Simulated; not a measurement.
# C2H8BeSi: results and run times by method

C2H8BeSi (SMILES [BeH][CH2][SiH2]C) has 12 atoms, and is taken here as neutral and with spin multiplicity 1. A run at the CCSD(T)/def2-SVP level (95 basis functions) needed 5.4 s, on 2 threads of an Arm Neoverse V1. Every run below took under ten seconds.

Neighbour distances include: Si–C 1.88 Å, Be–C 1.67 Å, Si–H 1.50 Å, C–H 1.10 to 1.11 Å. Single points, computed with an electronic-structure code. Each one ran with 2 threads of an Arm Neoverse V1.

| Method | Basis | Energy (hartree) | Correlation energy (hartree) | HOMO–LUMO gap (eV) | Dipole (D) | Wall time | Notes |
| --- | --- | --- | --- | --- | --- | --- | --- |
| PBE0 | def2-TZVPD (211 functions) | −385.04917 | – | 7.65 | 0.77 | 7.2 s | also forces |
| MP2 | def2-TZVPP (235 functions) | −384.57151 | −0.55988 | – | – | 5.1 s | 7 frozen orbitals |
| CCSD(T) | def2-SVP (95 functions) | −384.30106 | −0.49708 | – | – | 5.4 s | 7 frozen orbitals |

No ratio to PBE0/def2-TZVPD is drawn for MP2/def2-TZVPP or CCSD(T)/def2-SVP, since the runs differ in settings.

Another geometry was used too. Neighbour distances include: Si–C 1.90 Å, Be–C 1.71 Å, Si–H 1.47 Å, C–H 1.09 Å. Single point, computed with an electronic-structure code. Settings: def2-SVP (95 functions); no search from other starts. r²SCAN-D4 took 1.8 s on 2 threads of an Arm Neoverse V1. Result: energy −385.00059 hartree.

The CCSD(T)/def2-SVP run was launched with `dft run input.yaml --threads 2 --pin off --max-ram 4350MiB --events-out events.jsonl --progress --plain --runs-dir runs`.

Each time is the wall time of a single run on a host shared with other jobs, which makes it rough. The program was a development build of December 2026, and later builds may differ in speed. Unless noted, its times include a search for a lower state from other starts. The results hold for the settings shown, and need not be converged.
